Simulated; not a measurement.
# Timings for Co2Si4: PBE, MP2 and more

Co2Si4 has 6 atoms, and is taken here as neutral and with spin multiplicity 3, which need not be its ground state. A run at the MP2/def2-TZVP level (238 basis functions) needed 66 s, on 4 threads of an Arm Neoverse V1, building on an earlier run. Every run below took under five minutes.

Neighbour distances: Co–Si 2.12 to 2.39 Å, Si–Si 2.38 to 2.58 Å. Single points, computed with an electronic-structure code. Settings: unrestricted; no search from other starts. Hardware for each run: 4 threads of an Arm Neoverse V1.

| Method | Basis | Energy (hartree) | Correlation energy (hartree) | Wall time | Notes |
| --- | --- | --- | --- | --- | --- |
| PBE-D4 | def2-TZVP (238 functions) | −3922.61357 | – | 14 s | started from an earlier run |
| r²SCAN-D4 | def2-TZVP (238 functions) | −3923.45444 | – | 1.8 min | started from an earlier run |
| HF | STO-3G (72 functions) | −3874.99897 | – | 7.5 s |  |
| LC-ωPBE | def2-TZVP (238 functions) | −3922.67973 | – | 66 s | started from an earlier run |
| PBE0-D4 | def2-TZVP (238 functions) | −3922.58146 | – | 3.0 min | started from an earlier run |
| B2PLYP | def2-TZVP (238 functions) | −3922.59906 | – | 2.5 min | 30 frozen orbitals; started from an earlier run |
| MP2 | def2-TZVP (238 functions) | −3919.86127 | −1.58270 | 66 s | 30 frozen orbitals; started from an earlier run |

No ratio to PBE-D4/def2-TZVP is drawn for the higher levels, because of a start from an earlier run. ⟨S²⟩ of the unrestricted determinant reaches 6.36, against 2.00 for a pure spin state.

The MP2/def2-TZVP run was launched with `dft run in.yaml --threads 4 --pin off --events-out ev --progress --plain --max-ram 4787MiB`.

Each time is the wall time of a single run on a shared host, where other jobs can slow it. The times of the program are those of a development build of December 2026. The results hold for the settings shown, and need not be converged.
